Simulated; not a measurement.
# What r²SCAN and CCSD(T) cost for C5H9NOSi

C5H9NOSi (SMILES N#CC1([SiH3])CCOC1) has 17 atoms, and is taken here as neutral and with spin multiplicity 1. A run at the CCSD(T)/def2-SVP level (161 basis functions) needed 80 s, on 2 threads of an Arm Neoverse V2. Every run below took under five minutes.

Neighbour distances include: Si–C 1.93 Å, C–O 1.41 to 1.42 Å, C–N 1.17 Å, C–C 1.45 to 1.58 Å. Single points, run with an electronic-structure code. Each one ran with 2 threads of an Arm Neoverse V2.

| Method | Basis | Energy (hartree) | Correlation energy (hartree) | Wall time | Notes |
| --- | --- | --- | --- | --- | --- |
| MP2 | def2-TZVPP (385 functions) | −614.29607 | −1.37275 | 20 s | 12 frozen orbitals |
| CCSD(T) | def2-SVP (161 functions) | −613.67900 | −1.22562 | 80 s | 12 frozen orbitals |

No cost ratio is given, since the runs differ in settings.

Another geometry was used too. Neighbour distances include: Si–C 1.93 Å, C–O 1.40 to 1.41 Å, C–N 1.15 Å, C–C 1.43 to 1.54 Å. Single point, run with an electronic-structure code. Settings: def2-SVP (161 functions); no search from other starts. r²SCAN-D4 took 3.9 s on 2 threads of an Arm Neoverse V2. Result: energy −614.82813 hartree, HOMO–LUMO gap 6.24 eV.

The CCSD(T)/def2-SVP run was launched with `dft run input.yaml --threads 2 --pin off --max-ram 5220MiB --events-out events.jsonl --progress --plain --runs-dir runs`.

Each time is the wall time of a single run on a shared host, where other jobs can slow it. The times of the program are those of a development build of December 2026. Unless noted, its times include a search for a lower state from other starts. Results belong to these settings; their convergence is not shown here.
